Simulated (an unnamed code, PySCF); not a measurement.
# How long does PBE0 take for CH11GeNSi2?

CH11GeNSi2 (SMILES CN[SiH2][GeH2][SiH3]) has 16 atoms, and is taken here as neutral and with spin multiplicity 1. An NMR calculation at the PBE0/pcSseg-1 level (178 basis functions) needed 34 s in PySCF, on 1 thread of an Arm Neoverse V1.

Neighbour distances include: Ge–Si 2.34 Å, Si–N 1.72 Å, C–N 1.44 Å, Ge–H 1.52 Å. NMR calculation with field gradients, run with PySCF 2.14.0 (with in-house routines). Settings: pcSseg-1 (178 functions); density fitting. PBE0 took 34 s on 1 thread of an Arm Neoverse V1. Result: mean C shielding 151.7 ppm, mean H shielding 28.47 ppm, HOMO–LUMO gap 6.49 eV.

Neighbour distances at the start include: Ge–Si 2.23 to 2.32 Å, Si–N 1.81 Å, C–N 1.45 Å, Ge–H 1.53 to 1.63 Å. Geometry optimisation, run with the unnamed code. Settings: def2-SVP (151 functions), HF. Result: energy −2751.45026 hartree, dipole 1.59 D.

Each time is the wall time of a single run on a host shared with other jobs, which makes it rough. The unnamed code was a development build of December 2026. Results belong to these settings; their convergence is not shown here.
